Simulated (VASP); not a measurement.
# Timings for BeTiB: LDA and r²SCAN

The system is a crystal of composition BeTiB. A relaxation of cell and atoms at the r²SCAN level (3 atoms, 8×8×7 k mesh) needed 4.3 min in VASP, with 1 MPI rank on an Intel Xeon Platinum 8259CL (Cascade Lake). Every run below took under five minutes.

Starting cell: 3 atoms, space group P-6m2, edges of 3.278, 3.278 and 3.143 Å, angles of 90°, 90° and 120°, 9.75 Å³ per atom. Relaxations of cell and atoms, run with VASP 6.6.1. Settings: plane waves to 600 eV with PAW (B, Be, Ti_sv); no spin polarisation. Each one ran with 1 MPI rank on an Intel Xeon Platinum 8259CL (Cascade Lake).

| Method | k mesh | Relaxed volume (Å³/atom) | Gap (eV) | Wall time |
| --- | --- | --- | --- | --- |
| LDA | 11×11×10 | 9.31 | none | 3.8 min |
| r²SCAN | 8×8×7 | 9.74 | none | 4.3 min |

No ratio is drawn from the two times, since the runs differ in settings. The time of r²SCAN includes a first step with PBE, which took 19 s.

Each step of the r²SCAN run was launched with `mpirun -np 1 vasp_std > vasp.out`.

Times are wall-clock times, each measured once on a shared host, where other jobs can slow it. Results belong to these settings; their convergence is not shown here.
